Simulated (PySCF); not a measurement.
# The cost of calculations on EuNH4O2

EuNH4O2 has 8 atoms, and is taken here with a charge of −1 and with spin multiplicity 1. A run at the CAM-B3LYP level (93 basis functions) finished in 6.6 s in PySCF, on 2 threads of an Arm Neoverse V1, building on an earlier run.

Neighbour distances: Eu–O 2.79 Å, Eu–N 2.13 Å, Eu–H 2.66 Å, O–H 1.00 Å. Single points with forces, run with PySCF 2.14.0. Settings: Eu lcecp-0-SVP with ECP53, N def2-SVP, O def2-SVP, H def2-SVP (93 functions); density fitting; 7 f electrons in the core, outside the multiplicity; started from an earlier run. Each run used 2 threads of an Arm Neoverse V1.

| Method | Energy (hartree) | HOMO–LUMO gap (eV) | Wall time |
| --- | --- | --- | --- |
| revPBE | −236.70941 | 0.49 | 38 s |
| HF | −235.13565 | 4.30 | 12 s |
| CAM-B3LYP | −236.58783 | 2.91 | 6.6 s |
| ωB97X | −236.63539 | 4.20 | 6.4 s |

No ratio to revPBE is drawn for CAM-B3LYP or ωB97X, because of a start from an earlier run. The highest filled level lies above zero in at least one run, where the extra charge is then held only by the finite basis.

The CAM-B3LYP run was launched with `OMP_NUM_THREADS=2 python run.py`.

Each time is the wall time of a single run on a host shared with other jobs, which makes it rough. Results belong to these settings; their convergence is not shown here.
